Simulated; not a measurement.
# Ti3Ta4Ru at 2 levels of theory: results, times and hardware

The system is a crystal of composition Ti3Ta4Ru. A relaxation of cell and atoms at the r²SCAN level (8 atoms, 8×8×8 k mesh) finished in 3.7 min, on 1 thread of an Intel Xeon Platinum 8488C (Sapphire Rapids). Every run below took under five minutes.

Starting cell: 8 atoms, space group I4/mmm, edges of 5.607 Å, angles of 107.6°, 110.4° and 110.4°, 16.95 Å³ per atom. Relaxation of cell and atoms, run with an electronic-structure code. Settings: plane waves to 500 eV with PAW; an 8×8×8 k mesh; no spin polarisation. r²SCAN took 3.7 min on 1 thread of an Intel Xeon Platinum 8488C (Sapphire Rapids). Result: relaxed volume 16.72 Å³/atom, no gap.

Starting cell: 8 atoms, space group I4/mmm, edges of 5.628 Å, angles of 108°, 110.2° and 110.2°, 17.14 Å³ per atom. Relaxation of cell and atoms, run with an electronic-structure code. Settings: plane waves to 420 eV with PAW; an 8×8×8 k mesh; no spin polarisation. PBE took 77 s on 1 thread of an AMD EPYC 9R14 (Zen 4). Result: relaxed volume 16.92 Å³/atom, no gap.

The r²SCAN run was launched with `dft run input.yaml --threads 1 --pin off --max-ram 2560MiB --backend cpu --events-out ev --progress --plain --runs-dir out`.

Times are wall-clock times, each measured once on a shared host, where other jobs can slow it. The times of the program are those of a development build of December 2026. The results hold for the settings shown, and need not be converged.
